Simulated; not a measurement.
# The cost of calculations on C5H12BClN2

C5H12BClN2 (SMILES CC1=[N+](C)[B-](C)(Cl)N1C) has 21 atoms, and is taken here as neutral and with spin multiplicity 1. A run at the CCSD(T)/def2-TZVPP level (458 basis functions) finished in 54 s, on one NVIDIA H100 GPU and 4 threads of an AMD EPYC 7R13 (Zen 3). Every run below took under a minute.

Neighbour distances include: B–Cl 1.85 Å, C–N 1.32 to 1.43 Å, C–C 1.48 Å, B–N 1.58 to 1.59 Å. Single points, computed with an electronic-structure code. Each run used one NVIDIA H100 GPU and 4 threads of an AMD EPYC 7R13 (Zen 3).

| Method | Basis | Energy (hartree) | Correlation energy (hartree) | HOMO–LUMO gap (eV) | Dipole (D) | Wall time | Notes |
| --- | --- | --- | --- | --- | --- | --- | --- |
| BLYP-D4 | def2-TZVPP (458 functions) | −792.41076 | – | 4.24 | – | 4.4 s |  |
| revPBE-D4 | def2-TZVPP (458 functions) | −792.40902 | – | 4.27 | – | 4.9 s |  |
| B97M-V | def2-TZVPP (458 functions) | −792.42002 | – | 4.80 | – | 6.0 s |  |
| r²SCAN-D4 | def2-TZVPP (458 functions) | −792.31264 | – | 4.66 | 5.41 | 7.0 s | also forces |
| CAM-B3LYP-D4 | def2-TZVPP (458 functions) | −792.38599 | – | 8.88 | – | 4.8 s |  |
| HSE06-D4 | def2-TZVPP (458 functions) | −791.97239 | – | 5.64 | – | 3.7 s |  |
| PBE0-D4 | def2-TZVPP (458 functions) | −792.00081 | – | 6.42 | – | 6.5 s |  |
| B2PLYP | def2-TZVPP (458 functions) | −792.10517 | – | – | – | 8.5 s | 13 frozen orbitals |
| MP2 | def2-QZVPP (886 functions) | −791.32390 | −1.67407 | – | – | 9.5 s | 13 frozen orbitals |
| RPA@PBE | def2-TZVPP (458 functions) | −792.08592 | −2.55723 | – | – | 4.6 s | 13 frozen orbitals |
| CCSD(T) | def2-TZVPP (458 functions) | −791.33067 | −1.70851 | – | – | 54 s | 13 frozen orbitals |

No ratio to BLYP-D4/def2-TZVPP is drawn for the higher levels, because of different settings or a GPU on a shared host.

The CCSD(T)/def2-TZVPP run was launched with `dft run in.yaml --threads 4 --pin off --events-out ev --progress --plain --max-ram 66560MiB --backend cuda --devices 0, --max-vram 37GiB`.

Times are wall-clock times, each measured once on a host shared with other jobs, which makes it rough. Other jobs may have used the GPU too. The times of the program are those of a development build of December 2026. Unless noted, its times include a search for a lower state from other starts. Results belong to these settings; their convergence is not shown here.
